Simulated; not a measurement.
# The cost of calculations on CH2OSn

CH2OSn (SMILES O=[CH][SnH]) has 5 atoms, and is taken here as neutral and with spin multiplicity 1. A run at the CCSD(T)/def2-TZVPP level (140 basis functions) took 46 s, on 1 thread of an Arm Neoverse V1.

Neighbour distances: Sn–C 2.30 Å, C–O 1.20 Å, Sn–H 1.81 Å, C–H 1.12 Å. Single points, run with an electronic-structure code. Hardware for each run: 1 thread of an Arm Neoverse V1.
- r²SCAN-D4 (def2-SVP, 64 functions; no search from other starts; core potential): 1.7 s; energy −328.69107 hartree
- HF (STO-3G, 39 functions): 0.40 s; energy −6075.60396 hartree

No cost ratio is given, since the runs differ in settings.

Another geometry was used too. Neighbour distances: Sn–C 2.23 Å, C–O 1.22 Å, Sn–H 1.79 Å, C–H 1.12 Å. Single point, run with an electronic-structure code. Settings: def2-TZVPP (140 functions); core potential. CCSD(T) (6 frozen orbitals) took 46 s on 1 thread of an Arm Neoverse V1. Result: energy −327.96508 hartree, correlation energy −0.73149 hartree.

The CCSD(T)/def2-TZVPP run was launched with `dft run input.yaml --threads 1 --pin off --max-ram 2610MiB --events-out events.jsonl --progress --plain --runs-dir runs`.

Each time is the wall time of a single run on a shared host, where other jobs can slow it. The times of the program are those of a development build of December 2026. Unless noted, its times include a search for a lower state from other starts. The results hold for the settings shown, and need not be converged.
